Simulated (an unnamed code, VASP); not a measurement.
# Mg2LaSb2: results and run times by method

The system is a crystal of composition Mg2LaSb2. A run at the r²SCAN level (5 atoms, 5×5×3 shifted k mesh) took 2.8 min in VASP, with 1 MPI rank on an Intel Xeon 6975P-C (Granite Rapids).

Starting cell: 5 atoms, space group P-3m1, edges of 4.764, 4.764 and 7.734 Å, angles of 90°, 90° and 120°, 30.40 Å³ per atom. Relaxation of cell and atoms, computed with the unnamed code. Settings: plane waves to 420 eV with PAW; a 9×9×4 k mesh; no spin polarisation; PBE. Result: relaxed volume 29.32 Å³/atom, no gap.

Another cell: 5 atoms, space group P-3m1, edges of 4.623, 4.623 and 7.595 Å, angles of 90°, 90° and 60°, 28.12 Å³ per atom. Single point with forces and stress, run with VASP 6.6.1. Settings: plane waves to 520 eV with PAW (La, Mg, Sb); a 5×5×3 shifted k mesh; no spin polarisation. r²SCAN took 2.8 min with 1 MPI rank on an Intel Xeon 6975P-C (Granite Rapids). Result: no gap, pressure 1.9 GPa, largest force 0.220 eV/Å.

The time of r²SCAN includes a first step with PBE, which took 33 s.

Each step of the r²SCAN run was launched with `mpirun -np 1 vasp_std > vasp.out`.

Each time is the wall time of a single run on a shared host, where other jobs can slow it. Results belong to these settings; their convergence is not shown here.
